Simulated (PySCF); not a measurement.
# How long does M06-2X take for LiSi2H5OBr?

LiSi2H5OBr has 10 atoms, and is taken here with a charge of +1 and with spin multiplicity 1. A run at the M06-2X/def2-TZVP level (197 basis functions) needed 28 s in PySCF, on 1 thread of an Intel Xeon at 2.7 GHz. Every run below took under a minute.

Neighbour distances: Si–Br 2.46 Å, Li–Br 2.31 Å, Si–O 1.57 to 1.68 Å, Si–H 1.45 to 1.46 Å. Single points, run with PySCF 2.14.0 (with in-house routines). Settings: density fitting. Each one ran with 1 thread of an Intel Xeon at 2.7 GHz.

| Method | Basis | Energy (hartree) | HOMO–LUMO gap (eV) | Wall time |
| --- | --- | --- | --- | --- |
| B97-2 | pcseg-1 (111 functions) | −3239.13353 | 6.85 | 5.1 s |
| M06-2X | def2-TZVP (197 functions) | −3238.83254 | 8.50 | 28 s |
| ωB97X-D3(BJ) | def2-SVPD (164 functions) | −3238.24372 | 11.00 | 8.1 s |

No ratio to B97-2/pcseg-1 is drawn for M06-2X/def2-TZVP or ωB97X-D3(BJ)/def2-SVPD, since the runs differ in settings.

Times are wall-clock times, each measured once on a host shared with other jobs, which makes it rough. The results hold for the settings shown, and need not be converged.
